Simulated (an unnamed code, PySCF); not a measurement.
# C5H5ClS: results and run times by method

C5H5ClS (SMILES Cc1ccc(Cl)s1) has 12 atoms, and is taken here as neutral and with spin multiplicity 1. A run at the CCSD(T)/def2-SVP level (131 basis functions) took 87 s in the unnamed code, on 2 threads of an AMD EPYC (Zen 3).

Neighbour distances: C–Cl 1.71 Å, C–S 1.73 Å, C–C 1.37 to 1.49 Å, C–H 1.09 to 1.10 Å. Single points, run with the unnamed code. Each one ran with 2 threads of an AMD EPYC (Zen 3).
- MP2 (def2-TZVPP, 309 functions; 15 frozen orbitals): 49 s; energy −1050.52419 hartree, correlation energy −1.17188 hartree
- CCSD(T) (def2-SVP, 131 functions; 15 frozen orbitals): 87 s; energy −1049.86392 hartree, correlation energy −1.02358 hartree

No ratio is drawn from the two times, since the runs differ in settings.

Another geometry was used too. Neighbour distances: C–Cl 1.71 Å, C–S 1.74 Å, C–C 1.36 to 1.49 Å, C–H 1.07 to 1.09 Å. NMR calculation, computed with PySCF 2.14.0 (with in-house routines). Settings: pcSseg-1 (158 functions); density fitting; KT2. Result: mean C shielding 79.3 ppm, mean H shielding 27.49 ppm, HOMO–LUMO gap 4.08 eV.

Neighbour distances: C–Cl 1.71 Å, C–S 1.74 Å, C–C 1.36 to 1.49 Å, C–H 1.07 to 1.09 Å. Single point, run with the unnamed code. Settings: def2-SVP (131 functions); no search from other starts. r²SCAN-D4 took 12 s on 2 threads of an AMD EPYC (Zen 3). Result: energy −1051.34300 hartree, HOMO–LUMO gap 4.40 eV.

The CCSD(T)/def2-SVP run was launched with `dft run input.yaml --threads 2 --pin off --max-ram 5220MiB --events-out events.jsonl --progress --plain --runs-dir runs`.

Each time is the wall time of a single run on a shared host, where other jobs can slow it. The times of the unnamed code are those of a development build of December 2026. Unless noted, its times include a search for a lower state from other starts. The results hold for the settings shown, and need not be converged.
